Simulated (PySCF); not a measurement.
[The picture that belongs here is missing.]

C2H4O, SMILES `CC=O`. Foster–Boys orbitals (occupied); each surface holds about 70 % of the orbital's density.

Method: HF/def2-SVP; geometry: GFN2-xTB; program: PySCF.

Geometry (Å), atoms numbered from 1:

```
C1       1.1641   -0.1469    0.0003
C2      -0.2319    0.3885    0.0001
O3      -1.2319   -0.2700   -0.0001
H4       1.6900    0.2246    0.8771
H5       1.1611   -1.2335    0.0013
H6       1.6888    0.2223   -0.8800
H7      -0.2783    1.4967    0.0001
```

Q: What does each orbital represent in a Lewis picture?

A: By panel:
- A: σ bond C1–C2 (C1 50 %, C2 49 %; −20.7 eV)
- B: lone pair on O3 (sp2-type) (O3 97 %; −18.9 eV)

Q: How do all the valence pairs divide up?

A: 9 pairs: 5 σ bonds, 2 bent bonds and 2 lone pairs.
